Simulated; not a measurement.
# Timings for C4H9OPS: r²SCAN, CCSD(T) and more

C4H9OPS (SMILES S=[PH]1CCOCC1) has 16 atoms, and is taken here as neutral and with spin multiplicity 1. A run at the CCSD(T)/def2-SVP level (151 basis functions) needed 35 s, on 4 threads of an Arm Neoverse V1.

Neighbour distances include: P–S 1.96 Å, C–P 1.85 Å, C–O 1.41 Å, C–C 1.54 Å. Single points, computed with an electronic-structure code. Hardware for each run: 4 threads of an Arm Neoverse V1.
- MP2 (def2-TZVPP, 365 functions; 15 frozen orbitals): 11 s; energy −971.21890 hartree, correlation energy −1.24536 hartree
- CCSD(T) (def2-SVP, 151 functions; 15 frozen orbitals): 35 s; energy −970.53833 hartree, correlation energy −1.09519 hartree

No ratio is drawn from the two times, since the runs differ in settings.

Another geometry was used too. Neighbour distances include: P–S 1.93 Å, C–P 1.84 to 1.85 Å, C–O 1.41 Å, C–C 1.53 Å. Single point, run with an electronic-structure code. Settings: def2-SVP (151 functions); no search from other starts. r²SCAN-D4 took 2.7 s on 4 threads of an Arm Neoverse V1. Result: energy −972.02814 hartree.

The CCSD(T)/def2-SVP run was launched with `dft run input.yaml --threads 4 --pin off --max-ram 7830MiB --events-out events.jsonl --progress --plain --runs-dir runs`.

Each time is the wall time of a single run on a shared host, where other jobs can slow it. The program was a development build of December 2026, and later builds may differ in speed. Unless noted, its times include a search for a lower state from other starts. The results hold for the settings shown, and need not be converged.
